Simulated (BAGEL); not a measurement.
How long does B3LYP take for B2N2H6?

B2N2H6 (SMILES BNBN) has 10 atoms, and is taken here as neutral and with spin multiplicity 1. A run at the B3LYP/def2-SVP level (86 basis functions) needed 7.2 s in BAGEL, on 1 thread of an Arm Neoverse V2. Every run below took under ten seconds.

Neighbour distances: B–N 1.39 to 1.43 Å, N–H 1.00 to 1.01 Å, B–H 1.17 Å. Single points, run with BAGEL 1.2.2. Settings: def2-SVP (86 functions); density fitting with qzvpp-jkfit. Each one ran with 1 thread of an Arm Neoverse V2.

Method  Energy (hartree)  HOMO–LUMO gap (eV)  Dipole (D)  Wall time
HF      −161.75532        14.69               2.84        0.74 s
B3LYP   −162.81008        7.30                3.35        7.2 s
PBE0    −162.59336        7.77                3.34        6.6 s

No ratio to HF is drawn for B3LYP or PBE0, because of a very short run.

The B3LYP run was launched with:
    BAGEL_NUM_THREADS=1 BAGEL calc.json > calc.out

Each time is the wall time of a single run on a shared host, where other jobs can slow it. Results belong to these settings; their convergence is not shown here.
